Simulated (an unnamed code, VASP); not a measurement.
# What r²SCAN cost for SrBrCl

The system is a crystal of composition SrBrCl. A relaxation of cell and atoms at the r²SCAN+rVV10 level (6 atoms, 6×6×4 k mesh) needed 40 min in VASP, with 1 MPI rank on an Intel Xeon.

Starting cell: 6 atoms, space group P4/nmm, edges of 4.838, 4.838 and 7.484 Å, angles of 90°, 29.20 Å³ per atom. Relaxation of cell and atoms, run with VASP 6.6.1. Settings: plane waves to 550 eV with PAW (Br, Cl, Sr_sv); a 6×6×4 k mesh; no spin polarisation. r²SCAN+rVV10 took 40 min with 1 MPI rank on an Intel Xeon. Result: relaxed volume 29.81 Å³/atom, gap 3.89 eV.

The time of r²SCAN+rVV10 includes a first relaxation with PBE, which took 17 min.

Starting cell: 6 atoms, space group P4/nmm, edges of 4.742, 4.742 and 8.371 Å, angles of 90°, 31.38 Å³ per atom. Relaxation of cell and atoms, run with the unnamed code. Further output: fields on a grid. Settings: plane waves to 420 eV with PAW; a 4×4×4 k mesh; no spin polarisation; PBEsol on 2 threads of an Arm Neoverse V2. Result: relaxed volume 27.45 Å³/atom, gap 4.39 eV.

Each step of the r²SCAN+rVV10 run was launched with `mpirun -np 1 vasp_std > vasp.out`.

Times are wall-clock times, each measured once on a shared host, where other jobs can slow it. Gaps are read on the k mesh, which can miss the band edges. The results hold for the settings shown, and need not be converged.
